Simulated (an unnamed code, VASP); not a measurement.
# What r²SCAN cost for PtGeTe

The system is a crystal of composition PtGeTe. A relaxation of cell and atoms at the r²SCAN+rVV10 level (6 atoms, 6×6×6 k mesh) needed 2.0 min in the unnamed code, on 2 threads of an Arm Neoverse V2.

Starting cell: 6 atoms, space group R-3m, edges of 9.037 Å, angles of 26.2°, 21.13 Å³ per atom. Relaxation of cell and atoms, run with the unnamed code. Settings: plane waves to 500 eV with PAW; a 6×6×6 k mesh; no spin polarisation. r²SCAN+rVV10 took 2.0 min on 2 threads of an Arm Neoverse V2. Result: relaxed volume 21.40 Å³/atom, no gap.

The cell is the same as at the start above. Single point with forces and stress, computed with VASP 6.6.1. Settings: plane waves to 500 eV with PAW (Ge_d, Pt, Te); a 6×6×6 k mesh; no spin polarisation; PBEsol. Result: no gap, pressure −0.1 GPa, largest force 0.010 eV/Å.

The r²SCAN+rVV10 run was launched with `dft run input.yaml --threads 2 --pin off --max-ram 2211MiB --backend cpu --events-out ev --progress --plain --runs-dir out`.

Times are wall-clock times, each measured once on a shared host, where other jobs can slow it. The times of the unnamed code are those of a development build of December 2026. The results hold for the settings shown, and need not be converged.
